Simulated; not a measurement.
# Timings for C63As: r²SCAN and HSE06

The system is a supercell of composition C63As. A run at the HSE06 level (64 atoms, 1×1×1 shifted k mesh) needed 17 s, on one NVIDIA GB300 GPU and 8 threads of an Arm Neoverse V2. Every run below took under a minute.

Cell: 64 atoms, edges of 7.108 Å, angles of 90°, 5.61 Å³ per atom. Single points with forces, populations and analysis of states, computed with an electronic-structure code. Settings: a 1×1×1 shifted k mesh; spin-polarised; symmetry off. Each run used one NVIDIA GB300 GPU and 8 threads of an Arm Neoverse V2.

| Method | Basis | Gap (eV) | Largest force (eV/Å) | Net moment (μB) | Wall time |
| --- | --- | --- | --- | --- | --- |
| r²SCAN | PAW, 500 eV | 0.42 | 0.359 | 1.00 | 5.0 s |
| HSE06 | PAW, 420 eV | – | 0.322 | – | 17 s |

No cost ratio is given, since the runs differ in settings. At one k point in this cell, the results of HSE06 may be off.

The HSE06 run was launched with `dft run in.yaml --threads 8 --pin off --max-ram 118750MiB --runs-dir r --events-out ev --progress --plain --backend cuda --devices 0,`.

Times are wall-clock times, each measured once on a host shared with other jobs, which makes it rough. Other jobs may have used the GPU too. The program was a development build of December 2026, and later builds may differ in speed. With spin, its times can include a search for a lower state. Gaps lie between the cell's highest filled and lowest empty level on the k mesh. The 1×1×1 mesh is coarse, and a denser one would cost more. The results hold for the settings shown, and need not be converged.
